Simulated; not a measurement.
# The cost of calculations on TiSiO4

The system is a crystal of composition TiSiO4. A run at the HSE06 level (6 atoms, 6×6×2 k mesh) finished in 51 s, on 4 threads of an Arm Neoverse V1.

Cell: 6 atoms, space group P-4m2, edges of 2.994, 2.994 and 7.921 Å, angles of 90°, 11.84 Å³ per atom. Single points with forces, stress and bands on a path, computed with an electronic-structure code. Settings: no spin polarisation. Hardware for each run: 4 threads of an Arm Neoverse V1.
- PBE (plane waves to 420 eV with PAW; 8×8×4 mesh): 4.3 s; gap 2.87 eV, pressure 5.0 GPa, largest force 0.330 eV/Å
- r²SCAN (plane waves to 500 eV with PAW; 8×8×4 mesh): 6.2 s; gap 3.25 eV, pressure 0.0 GPa, largest force 0.001 eV/Å
- HSE06 (plane waves to 420 eV with PAW; 6×6×2 mesh): 51 s; gap 4.64 eV, pressure −0.9 GPa, largest force 0.403 eV/Å
- PBE0 (plane waves to 420 eV with PAW; 6×6×2 mesh): 51 s; gap 5.40 eV, pressure −1.0 GPa, largest force 0.404 eV/Å

No ratio to PBE is drawn for r²SCAN, HSE06 or PBE0, since the runs differ in settings.

Starting cell: 6 atoms, space group P-4m2, edges of 2.996, 2.996 and 9.219 Å, angles of 90°, 13.79 Å³ per atom. Relaxations of cell and atoms, computed with an electronic-structure code. Further output: fields on a grid. Settings: an 8×8×4 k mesh; no spin polarisation. Each one ran with 4 threads of an Intel Xeon 6975P-C (Granite Rapids).
- PBEsol (plane waves to 420 eV with PAW): 21 s; relaxed volume 12.12 Å³/atom, gap 2.94 eV
- r²SCAN (plane waves to 500 eV with PAW): 32 s; relaxed volume 11.84 Å³/atom, gap 3.25 eV

No ratio is drawn from the two times, since the runs differ in settings.

The HSE06 run was launched with `dft run input.yaml --threads 4 --pin off --max-ram 6451MiB --backend cpu --events-out ev --progress --plain --runs-dir out`.

Each time is the wall time of a single run on a host shared with other jobs, which makes it rough. The times of the program are those of a development build of December 2026. Gaps are read on the k mesh, which can miss the band edges. The results hold for the settings shown, and need not be converged.
